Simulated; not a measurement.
# BH2I: results and run times by method

BH2I has 4 atoms, and is taken here with a charge of +1 and with spin multiplicity 2. A run at the CCSD(T)/def2-TZVPP level (109 basis functions) needed 7.5 s, on 4 threads of an Arm Neoverse V1. Every run below took under ten seconds.

Neighbour distances: B–I 2.10 Å, B–H 1.19 Å. Single points, computed with an electronic-structure code. Settings: unrestricted; core potential. Hardware for each run: 4 threads of an Arm Neoverse V1.

| Method | Basis | Energy (hartree) | Correlation energy (hartree) | Wall time | Notes |
| --- | --- | --- | --- | --- | --- |
| PBE-D4 | def2-TZVPP (109 functions) | −323.34547 | – | 1.8 s |  |
| r²SCAN-D4 | def2-TZVPP (109 functions) | −323.49887 | – | 4.5 s |  |
| B3LYP-D4 | def2-TZVPP (109 functions) | −323.50719 | – | 1.2 s |  |
| PBE0-D4 | def2-TZVPP (109 functions) | −323.37604 | – | 1.1 s |  |
| ωB97M-V | def2-TZVPP (109 functions) | −323.36257 | – | 8.5 s |  |
| B2PLYP | def2-TZVPP (109 functions) | −323.20531 | – | 2.1 s | 5 frozen orbitals |
| MP2 | def2-QZVPP (199 functions) | −322.93015 | −0.73632 | 6.5 s | 5 frozen orbitals |
| CCSD(T) | def2-TZVPP (109 functions) | −322.76043 | −0.56948 | 7.5 s | 5 frozen orbitals |

No ratio to PBE-D4/def2-TZVPP is drawn for the higher levels, because of different settings or searches for a lower state.

The CCSD(T)/def2-TZVPP run was launched with `dft run in.yaml --threads 4 --pin off --events-out ev --progress --plain --max-ram 10444MiB`.

Times are wall-clock times, each measured once on a shared host, where other jobs can slow it. The program was a development build of December 2026, and later builds may differ in speed. Unless noted, its times include a search for a lower state from other starts. The results hold for the settings shown, and need not be converged.
